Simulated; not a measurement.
# What HF and r²SCAN cost for C5H9NO

C5H9NO (SMILES C=CC(=CN)OC) has 16 atoms, and is taken here as neutral and with spin multiplicity 1. A run at the r²SCAN-D4/def2-SVP level (143 basis functions) needed 5.4 s, on 2 threads of an Intel Xeon at 2.5 GHz (Skylake/Cascade Lake). Every run below took under ten seconds.

Neighbour distances include: C–O 1.40 to 1.41 Å, C–N 1.38 Å, C–C 1.33 to 1.45 Å, N–H 1.01 Å. Single points, computed with an electronic-structure code. Each one ran with 2 threads of an Intel Xeon at 2.5 GHz (Skylake/Cascade Lake).

| Method | Basis | Energy (hartree) | HOMO–LUMO gap (eV) | Wall time | Notes |
| --- | --- | --- | --- | --- | --- |
| r²SCAN-D4 | def2-SVP (143 functions) | −325.44168 | 3.79 | 5.4 s | no search from other starts |
| HF | STO-3G (44 functions) | −319.75196 | – | 0.69 s |  |

No cost ratio is given, since the runs differ in settings.

The r²SCAN-D4/def2-SVP run was launched with `dft run input.yaml --threads 2 --pin off --max-ram 5220MiB --events-out events.jsonl --progress --plain --runs-dir runs`.

Each time is the wall time of a single run on a shared host, where other jobs can slow it. The program was a development build of December 2026, and later builds may differ in speed. Unless noted, its times include a search for a lower state from other starts. Results belong to these settings; their convergence is not shown here.
